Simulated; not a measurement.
Timings for Ga5As4: PBE, PBE0 and more

Ga5As4 has 9 atoms, and is taken here with a charge of +1 and with spin multiplicity 1. A run at the PBE0-D4/def2-TZVP level (432 basis functions) needed 95 s, on 6 threads of an Intel Xeon at 2.5 GHz.

Neighbour distances: As–As 2.41 to 2.58 Å, Ga–As 2.49 to 2.95 Å, Ga–Ga 2.53 to 2.75 Å. Single points, computed with an electronic-structure code. Settings: def2-TZVP (432 functions); no search from other starts. Each run used 6 threads of an Intel Xeon at 2.5 GHz.

Method     Energy (hartree)  HOMO–LUMO gap (eV)  Wall time  Notes
PBE-D4     −18565.07934      0.45                24 s       started from an earlier run
r²SCAN-D4  −18567.71660      0.55                55 s       started from an earlier run
PBE0-D4    −18565.48418      1.62                95 s

No ratio to PBE-D4 is drawn for r²SCAN-D4 or PBE0-D4, because of different settings or a start from an earlier run.

The PBE0-D4 run was launched with:
    dft run in.yaml --threads 6 --pin off --events-out ev --progress --plain --max-ram 7833MiB

Times are wall-clock times, each measured once on a host shared with other jobs, which makes it rough. The times of the program are those of a development build of December 2026. The results hold for the settings shown, and need not be converged.
